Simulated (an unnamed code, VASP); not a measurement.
TeS2 at 2 levels of theory: results, times and hardware

The system is a crystal of composition TeS2. A relaxation of cell and atoms at the r²SCAN level (3 atoms, 12×12×12 k mesh) finished in 6.2 min in VASP, with 1 MPI rank on an Intel Xeon 6975P-C (Granite Rapids).

Starting cell: 3 atoms, space group Fm-3m, edges of 4.700 Å, angles of 60°, 24.47 Å³ per atom. Relaxation of cell and atoms, run with VASP 6.6.1. Settings: plane waves to 600 eV with PAW (S, Te); a 12×12×12 k mesh; no spin polarisation. r²SCAN took 6.2 min with 1 MPI rank on an Intel Xeon 6975P-C (Granite Rapids). Result: relaxed volume 23.09 Å³/atom, no gap.

The time of r²SCAN includes a first step with PBE, which took 26 s.

Starting cell: 3 atoms, space group I4/mmm, edges of 4.798 Å, angles of 117.2°, 117.2° and 95°, 27.04 Å³ per atom. Relaxation of cell and atoms, computed with the unnamed code. Settings: plane waves to 420 eV with PAW; a 6×6×6 k mesh; no spin polarisation; PBE. Result: relaxed volume 23.46 Å³/atom, no gap.

Each step of the r²SCAN run was launched with:
    mpirun -np 1 vasp_std > vasp.out

Times are wall-clock times, each measured once on a shared host, where other jobs can slow it. The unnamed code was a development build of December 2026. The results hold for the settings shown, and need not be converged.
